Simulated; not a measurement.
# Timings for CH2SiSn: HF and r²SCAN

CH2SiSn (SMILES [SiH2][C]#[Sn+]) has 5 atoms, and is taken here with a charge of +1 and with spin multiplicity 2. A run at the r²SCAN-D4/def2-SVP level (68 basis functions) finished in 1.9 s, on 1 thread of an Intel Xeon 6975P-C (Granite Rapids). Every run below took under ten seconds.

Neighbour distances: Sn–C 2.10 Å, Si–C 1.80 Å, Si–H 1.46 Å. Single points, computed with an electronic-structure code. Settings: unrestricted. Hardware for each run: 1 thread of an Intel Xeon 6975P-C (Granite Rapids).

| Method | Basis | Energy (hartree) | Wall time | Notes |
| --- | --- | --- | --- | --- |
| r²SCAN-D4 | def2-SVP (68 functions) | −542.62579 | 1.9 s | no search from other starts; core potential |
| HF | STO-3G (43 functions) | −6287.17284 | 3.3 s |  |

No ratio is drawn from the two times, since the runs differ in settings. ⟨S²⟩ of the unrestricted determinant reaches 1.37, against 0.75 for a pure spin state.

The r²SCAN-D4/def2-SVP run was launched with `dft run input.yaml --threads 1 --pin off --max-ram 2610MiB --events-out events.jsonl --progress --plain --runs-dir runs`.

Times are wall-clock times, each measured once on a shared host, where other jobs can slow it. The times of the program are those of a development build of December 2026. Unless noted, its times include a search for a lower state from other starts. Results belong to these settings; their convergence is not shown here.
